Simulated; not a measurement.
# The cost of calculations on CeOBr

The system is a crystal of composition CeOBr. A run at the r²SCAN+U level (6 atoms, 6×6×6 k mesh) finished in 41 s, on 8 threads of an Arm Neoverse V2. Every run below took under a minute.

Cell: 6 atoms, space group R-3m, edges of 10.383 Å, angles of 22.2°, 23.33 Å³ per atom. Single points with forces, stress and populations, run with an electronic-structure code. Settings: a 6×6×6 k mesh.

| Method | Basis | Gap (eV) | Pressure (GPa) | Largest force (eV/Å) | Wall time | Hardware | Notes |
| --- | --- | --- | --- | --- | --- | --- | --- |
| PBE+U | PAW, 420 eV | none | 2.3 | 0.164 | 20 s | 4 threads, Arm Neoverse N1 | U = 4 eV on Ce; no spin polarisation |
| r²SCAN+U | PAW, 500 eV | 2.84 | 3.9 | – | 41 s | 8 threads, Arm Neoverse V2 | U = 4 eV on Ce; spin-polarised; also fields on a grid |

No cost ratio is given, since the runs differ in hardware and settings.

The r²SCAN+U run was launched with `dft run input.yaml --threads 8 --pin off --max-ram 12288MiB --backend cpu --events-out ev --progress --plain --runs-dir out`.

Times are wall-clock times, each measured once on a shared host, where other jobs can slow it. The times of the program are those of a development build of December 2026. With spin, its times can include a search for a lower state. Gaps are read on the k mesh, which can miss the band edges. Some runs may not have reached the lowest state. Results belong to these settings; their convergence is not shown here.
